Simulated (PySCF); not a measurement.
# The cost of calculations on DySF

DySF has 3 atoms, and is taken here with a charge of −1 and with spin multiplicity 1. A run at the M06-L level (63 basis functions) needed 2.5 s in PySCF, on 2 threads of an Arm Neoverse V2, building on an earlier run. Every run below took under ten seconds.

Neighbour distances: Dy–S 2.58 Å, Dy–F 2.17 Å. Single points with forces, run with PySCF 2.14.0. Settings: Dy lcecp-0-SVP with ECP56, S def2-SVP, F def2-SVP (63 functions); density fitting; 10 f electrons in the core, outside the multiplicity; started from an earlier run. Each one ran with 2 threads of an Arm Neoverse V2.

| Method | Energy (hartree) | HOMO–LUMO gap (eV) | Wall time |
| --- | --- | --- | --- |
| M06-L | −528.88849 | 1.55 | 2.5 s |
| TPSS | −528.92861 | 1.00 | 2.4 s |

No cost ratio is given, because of a start from an earlier run. The highest filled level lies above zero in at least one run, where the extra charge is then held only by the finite basis.

The M06-L run was launched with `OMP_NUM_THREADS=2 python run.py`.

Each time is the wall time of a single run on a shared host, where other jobs can slow it. Results belong to these settings; their convergence is not shown here.
